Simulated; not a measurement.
# How long does r²SCAN take for AlSn2H4O?

AlSn2H4O has 8 atoms, and is taken here with a charge of +1 and with spin multiplicity 1. A run at the r²SCAN-D4/def2-SVP level (104 basis functions) took 3.3 s, on 2 threads of an Arm Neoverse V1.

Neighbour distances: Sn–Sn 3.31 Å, Sn–O 2.20 to 2.55 Å, Al–O 1.67 Å, Al–H 1.51 to 1.64 Å. No bond of normal length joins AlSn2H2O, H and H, which come within 2.36 Å. Single points, computed with an electronic-structure code. Each run used 2 threads of an Arm Neoverse V1.
- r²SCAN-D4 (def2-SVP, 104 functions; no search from other starts; core potential): 3.3 s; energy −748.37175 hartree
- HF (STO-3G, 72 functions): 1.4 s; energy −12241.46352 hartree

No cost ratio is given, since the runs differ in settings.

The r²SCAN-D4/def2-SVP run was launched with `dft run input.yaml --threads 2 --pin off --max-ram 4350MiB --events-out events.jsonl --progress --plain --runs-dir runs`.

Times are wall-clock times, each measured once on a shared host, where other jobs can slow it. The times of the program are those of a development build of December 2026. Unless noted, its times include a search for a lower state from other starts. The results hold for the settings shown, and need not be converged.
